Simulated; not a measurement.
# What PBE and PBE0 cost for C4H6GeO4

C4H6GeO4 has 15 atoms, and is taken here with a charge of +1 and with spin multiplicity 2. A run at the PBE0-D4/def2-TZVP level (332 basis functions) finished in 47 s, on 4 threads of an Arm Neoverse V1. Every run below took under a minute.

Neighbour distances: Ge–O 2.02 to 2.25 Å, C–O 1.26 to 1.30 Å, C–C 1.50 Å, C–H 1.10 to 1.11 Å. Single points, run with an electronic-structure code. Settings: def2-TZVP (332 functions); unrestricted; no search from other starts. Each one ran with 4 threads of an Arm Neoverse V1.

| Method | Energy (hartree) | Wall time | Notes |
| --- | --- | --- | --- |
| PBE-D4 | −2533.10773 | 14 s | started from an earlier run |
| BHLYP-D4 | −2533.62608 | 34 s | started from an earlier run |
| PBE0-D4 | −2533.13860 | 47 s |  |

No ratio to PBE-D4 is drawn for BHLYP-D4 or PBE0-D4, because of different settings or a start from an earlier run.

The PBE0-D4 run was launched with `dft run in.yaml --threads 4 --pin off --events-out ev --progress --plain --max-ram 4787MiB`.

Times are wall-clock times, each measured once on a host shared with other jobs, which makes it rough. The times of the program are those of a development build of December 2026. The results hold for the settings shown, and need not be converged.
